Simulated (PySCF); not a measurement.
C6H8O2 at 2 levels of theory: results, times and hardware

C6H8O2 (SMILES C=CC=COC(C)=O) has 16 atoms, and is taken here as neutral and with spin multiplicity 1. An NMR calculation at the PBE0/pcSseg-1 level (176 basis functions) needed 20 s in PySCF, on 1 thread of an Arm Neoverse V1. Every run below took under five minutes.

Neighbour distances: C–O 1.20 to 1.37 Å, C–C 1.33 to 1.50 Å, C–H 1.08 to 1.09 Å. NMR calculation, computed with PySCF 2.14.0 (with in-house routines). Settings: pcSseg-1 (176 functions); density fitting. PBE0 took 20 s on 1 thread of an Arm Neoverse V1. Result: mean C shielding 64.3 ppm, mean H shielding 27.06 ppm, HOMO–LUMO gap 5.60 eV.

Another geometry was used too. Neighbour distances: C–O 1.20 to 1.36 Å, C–C 1.34 to 1.50 Å, C–H 1.09 to 1.10 Å. TDDFT calculation with polarisability, computed with PySCF 2.14.0 (with in-house routines). Settings: def2-SVPD (230 functions); density fitting; continuum solvent, benzene. CAM-B3LYP (6 singlets) took 62 s on 1 thread of an Intel Xeon Platinum 8488C (Sapphire Rapids). Result: lowest singlet excitation 5.16 eV, HOMO–LUMO gap 7.75 eV.

Each time is the wall time of a single run on a shared host, where other jobs can slow it. Results belong to these settings; their convergence is not shown here.
